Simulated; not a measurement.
# How long does CCSD(T) take for CH8OSi3?

CH8OSi3 (SMILES OC[SiH]1[SiH2][SiH2]1) has 13 atoms, and is taken here as neutral and with spin multiplicity 1. A run at the CCSD(T)/def2-TZVPP level (300 basis functions) took 5.4 min, on 4 threads of an Arm Neoverse V1. Every run below took under ten minutes.

Neighbour distances include: Si–Si 2.32 to 2.33 Å, Si–C 1.89 Å, C–O 1.42 Å, Si–H 1.48 to 1.49 Å. Single points, run with an electronic-structure code. Each run used 4 threads of an Arm Neoverse V1.

| Method | Basis | Energy (hartree) | Correlation energy (hartree) | HOMO–LUMO gap (eV) | Dipole (D) | Wall time | Notes |
| --- | --- | --- | --- | --- | --- | --- | --- |
| PBE-D4 | def2-TZVPP (300 functions) | −986.06924 | – | 3.86 | 1.93 | 4.3 s | also forces |
| r²SCAN-D4 | def2-TZVPP (300 functions) | −986.50510 | – | 4.22 | 1.95 | 8.0 s | also forces |
| B3LYP-D4 | def2-TZVPP (300 functions) | −986.72761 | – | 5.38 | 1.91 | 9.5 s | also forces |
| PBE0-D4 | def2-TZVPP (300 functions) | −986.16043 | – | 5.67 | – | 6.5 s |  |
| ωB97X-V | def2-TZVPP (300 functions) | −986.46888 | – | 9.92 | – | 15 s |  |
| B2PLYP | def2-TZVPP (300 functions) | −986.18344 | – | – | – | 10 s | 17 frozen orbitals |
| MP2 | def2-QZVPP (564 functions) | −985.06888 | −0.83618 | – | – | 53 s | 17 frozen orbitals |
| CCSD(T) | def2-TZVPP (300 functions) | −985.07934 | −0.87810 | – | – | 5.4 min | 17 frozen orbitals |

With matching settings and hardware, r²SCAN-D4/def2-TZVPP took about 1.9 times as long as PBE-D4/def2-TZVPP, and B3LYP-D4/def2-TZVPP about 2.2 times. No ratio to PBE-D4/def2-TZVPP is drawn for the other higher levels, since the runs differ in settings.

The CCSD(T)/def2-TZVPP run was launched with `dft run in.yaml --threads 4 --pin off --events-out ev --progress --plain --max-ram 10444MiB`.

Times are wall-clock times, each measured once on a shared host, where other jobs can slow it. The program was a development build of December 2026, and later builds may differ in speed. Unless noted, its times include a search for a lower state from other starts. The results hold for the settings shown, and need not be converged.
